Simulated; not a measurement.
# The cost of calculations on CH8AsBSi

CH8AsBSi (SMILES [SiH3]CB[AsH2]) has 12 atoms, and is taken here as neutral and with spin multiplicity 1. A run at the CCSD(T)/def2-TZVPP level (264 basis functions) took 56 s, on 4 threads of an Intel Xeon 6975P-C (Granite Rapids). Every run below took under a minute.

Neighbour distances include: B–As 2.01 Å, Si–C 1.89 Å, B–C 1.54 Å, As–H 1.51 to 1.52 Å. Single points, computed with an electronic-structure code. Each one ran with 4 threads of an Intel Xeon 6975P-C (Granite Rapids).

| Method | Basis | Energy (hartree) | Correlation energy (hartree) | HOMO–LUMO gap (eV) | Dipole (D) | Wall time | Notes |
| --- | --- | --- | --- | --- | --- | --- | --- |
| BLYP-D4 | def2-TZVPP (264 functions) | −2593.16745 | – | 3.71 | – | 1.6 s |  |
| revPBE-D4 | def2-TZVPP (264 functions) | −2592.92239 | – | 3.72 | – | 1.4 s |  |
| B97M-V | def2-TZVPP (264 functions) | −2592.68424 | – | 4.19 | – | 6.5 s |  |
| r²SCAN-D4 | def2-TZVPP (264 functions) | −2593.07663 | – | 4.20 | 1.32 | 3.2 s | also forces |
| BHLYP-D4 | def2-TZVPP (264 functions) | −2593.11233 | – | 7.57 | – | 2.5 s |  |
| HSE06-D4 | def2-TZVPP (264 functions) | −2592.66722 | – | 4.85 | – | 2.6 s |  |
| PBE0-D4 | def2-TZVPP (264 functions) | −2592.67789 | – | 5.62 | – | 2.2 s |  |
| PBE-QIDH | def2-TZVPP (264 functions) | −2592.25400 | – | – | – | 4.3 s | 16 frozen orbitals |
| MP2 | def2-QZVPP (513 functions) | −2591.41727 | −0.99232 | – | – | 19 s | 16 frozen orbitals |
| RPA@PBE | def2-TZVPP (264 functions) | −2591.50251 | −1.19509 | – | – | 3.7 s | 16 frozen orbitals |
| CCSD(T) | def2-TZVPP (264 functions) | −2591.13286 | −0.76526 | – | – | 56 s | 16 frozen orbitals |

At the same numerical settings on the same kind of machine, PBE-QIDH/def2-TZVPP took about 2.8 times as long as BLYP-D4/def2-TZVPP, RPA@PBE/def2-TZVPP about 2.4 times and CCSD(T)/def2-TZVPP about 36 times. No ratio to BLYP-D4/def2-TZVPP is drawn for r²SCAN-D4/def2-TZVPP or MP2/def2-QZVPP, since the runs differ in settings.

The CCSD(T)/def2-TZVPP run was launched with `dft run in.yaml --threads 4 --pin off --events-out ev --progress --plain --max-ram 10444MiB`.

Each time is the wall time of a single run on a host shared with other jobs, which makes it rough. The times of the program are those of a development build of December 2026. Unless noted, its times include a search for a lower state from other starts. The results hold for the settings shown, and need not be converged.
